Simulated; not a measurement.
The cost of calculations on Pb3S7

Pb3S7 has 10 atoms, and is taken here with a charge of −1 and with spin multiplicity 2. A run at the PBE0-D4/def2-SVP level (204 basis functions) needed 26 s, on 4 threads of an Arm Neoverse V1, building on an earlier run.

Neighbour distances: Pb–S 2.57 to 3.06 Å, S–S 2.02 to 2.13 Å. Single points, computed with an electronic-structure code. Settings: def2-SVP (204 functions); unrestricted; no search from other starts; core potential; started from an earlier run. Each one ran with 4 threads of an Arm Neoverse V1.

Method     Energy (hartree)  Wall time  Notes
PBE-D4     −3364.40880       15 s       also forces
r²SCAN-D4  −3365.56443       44 s
PBE0-D4    −3364.50819       26 s

No ratio to PBE-D4 is drawn for r²SCAN-D4 or PBE0-D4, since the runs differ in settings.

The PBE0-D4 run was launched with:
    dft run in.yaml --threads 4 --pin off --events-out ev --progress --plain --max-ram 6963MiB

Times are wall-clock times, each measured once on a shared host, where other jobs can slow it. The program was a development build of December 2026, and later builds may differ in speed. Results belong to these settings; their convergence is not shown here.
